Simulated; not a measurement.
Cd3S4: results and run times by method

Cd3S4 has 7 atoms, and is taken here with a charge of −1 and with spin multiplicity 2. A run at the RPA@PBE/def2-TZVPD level (304 basis functions) took 17 s, on 4 threads of an Intel Xeon 6975P-C (Granite Rapids), building on an earlier run.

Neighbour distances: Cd–Cd 3.06 Å, Cd–S 2.66 Å, S–S 2.09 to 2.10 Å. Single points, run with an electronic-structure code. Settings: def2-TZVPD (304 functions); unrestricted; no search from other starts; core potential; started from an earlier run. Hardware for each run: 4 threads of an Intel Xeon 6975P-C (Granite Rapids).

Method     Energy (hartree)  Correlation energy (hartree)  Wall time  Notes
PBE-D4     −2095.68603       –                             6.5 s      also forces
r²SCAN-D4  −2096.38517       –                             14 s
BHLYP-D4   −2096.04133       –                             15 s
LC-ωPBE    −2095.84114       –                             12 s
PBE0-D4    −2095.75332       –                             14 s
MP2        −2093.11825       −2.22602                      18 s       20 frozen orbitals
RPA@PBE    −2093.88773       −3.13639                      17 s       20 frozen orbitals

No ratio to PBE-D4 is drawn for the higher levels, since the runs differ in settings.

The RPA@PBE run was launched with:
    dft run in.yaml --threads 4 --pin off --events-out ev --progress --plain --max-ram 4787MiB

Each time is the wall time of a single run on a host shared with other jobs, which makes it rough. The times of the program are those of a development build of December 2026. The results hold for the settings shown, and need not be converged.
